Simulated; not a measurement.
# The cost of calculations on CH2NS2

CH2NS2 has 6 atoms, and is taken here with a charge of −1 and with spin multiplicity 1. A run at the CCSD(T)/def2-TZVPPD level (210 basis functions) finished in 94 s, on 2 threads of an Arm Neoverse V2.

Neighbour distances: S–S 2.02 Å, N–S 1.77 Å, C–S 1.54 Å, N–H 1.02 Å. Single points, computed with an electronic-structure code. Settings: def2-TZVPPD (210 functions). Hardware for each run: 2 threads of an Arm Neoverse V2.

| Method | Energy (hartree) | Correlation energy (hartree) | HOMO–LUMO gap (eV) | Wall time | Notes |
| --- | --- | --- | --- | --- | --- |
| PBE-D4 | −889.97290 | – | – | 2.8 s |  |
| r²SCAN-D4 | −890.30517 | – | – | 7.0 s |  |
| B3LYP-D4 | −890.44912 | – | – | 4.1 s |  |
| PBE0-D4 | −890.01983 | – | 4.09 | 4.2 s |  |
| ωB97M-V | −890.32267 | – | – | 13 s |  |
| CCSD(T) | −889.26738 | −0.82290 | – | 94 s | 12 frozen orbitals |

On like hardware and at like settings, r²SCAN-D4 took about 2.5 times as long as PBE-D4, ωB97M-V about 4.6 times and CCSD(T) about 34 times.

The CCSD(T) run was launched with `dft run in.yaml --threads 2 --pin off --events-out ev --progress --plain --max-ram 4352MiB`.

Times are wall-clock times, each measured once on a host shared with other jobs, which makes it rough. The times of the program are those of a development build of December 2026. Unless noted, its times include a search for a lower state from other starts. Results belong to these settings; their convergence is not shown here.
